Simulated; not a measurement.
# What r²SCANh and MP2 cost for C2H6BFO2

C2H6BFO2 has 12 atoms, and is taken here with a charge of −1 and with spin multiplicity 2. A run at the MP2/cc-pVTZ-DK level (264 basis functions) took 12 s, on 4 threads of an Arm Neoverse V2. Every run below took under a minute.

Neighbour distances include: C–F 1.30 Å, C–O 1.27 to 1.45 Å, B–O 1.49 Å, B–C 1.61 Å. Single point, run with an electronic-structure code. Settings: cc-pVTZ-DK (264 functions); unrestricted. MP2 (no frozen orbitals) took 12 s on 4 threads of an Arm Neoverse V2. Result: energy −354.62764 hartree, correlation energy −1.26529 hartree.

Another geometry was used too. Neighbour distances include: C–F 1.39 Å, C–O 1.40 to 1.63 Å, B–O 1.13 Å, B–C 1.53 Å. No bond of normal length joins C2H5BFO2 and H, which come within 1.78 Å. The geometry need not be a minimum. Single point with forces, run with an electronic-structure code. Settings: 6-31G* (96 functions); unrestricted. r²SCANh-D4 took 18 s on 4 threads of an Arm Neoverse V2. Result: energy −354.16323 hartree.

The MP2/cc-pVTZ-DK run was launched with `dft run in.yaml --threads 4 --pin off --events-out ev --progress --plain --max-ram 10444MiB`.

Each time is the wall time of a single run on a shared host, where other jobs can slow it. The times of the program are those of a development build of December 2026. Unless noted, its times include a search for a lower state from other starts. The results hold for the settings shown, and need not be converged.
